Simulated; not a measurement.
# Timings for GeSiH4S: HF and r²SCAN

GeSiH4S (SMILES [SiH2]1[SH]=[GeH]1) has 7 atoms, and is taken here as neutral and with spin multiplicity 1. A run at the r²SCAN-D4/def2-SVP level (88 basis functions) finished in 1.6 s, on 2 threads of an Arm Neoverse V1.

Neighbour distances include: Ge–S 2.45 Å, Ge–Si 2.37 Å, Si–S 2.31 Å, Ge–H 1.61 Å. Single points, run with an electronic-structure code. Each run used 2 threads of an Arm Neoverse V1.

| Method | Basis | Energy (hartree) | Wall time | Notes |
| --- | --- | --- | --- | --- |
| r²SCAN-D4 | def2-SVP (88 functions) | −2766.55072 | 1.6 s | no search from other starts |
| HF | STO-3G (40 functions) | −2732.81900 | 0.18 s |  |

No ratio is drawn from the two times, since the runs differ in settings.

The r²SCAN-D4/def2-SVP run was launched with `dft run input.yaml --threads 2 --pin off --max-ram 4350MiB --events-out events.jsonl --progress --plain --runs-dir runs`.

Times are wall-clock times, each measured once on a host shared with other jobs, which makes it rough. The program was a development build of December 2026, and later builds may differ in speed. Unless noted, its times include a search for a lower state from other starts. The results hold for the settings shown, and need not be converged.
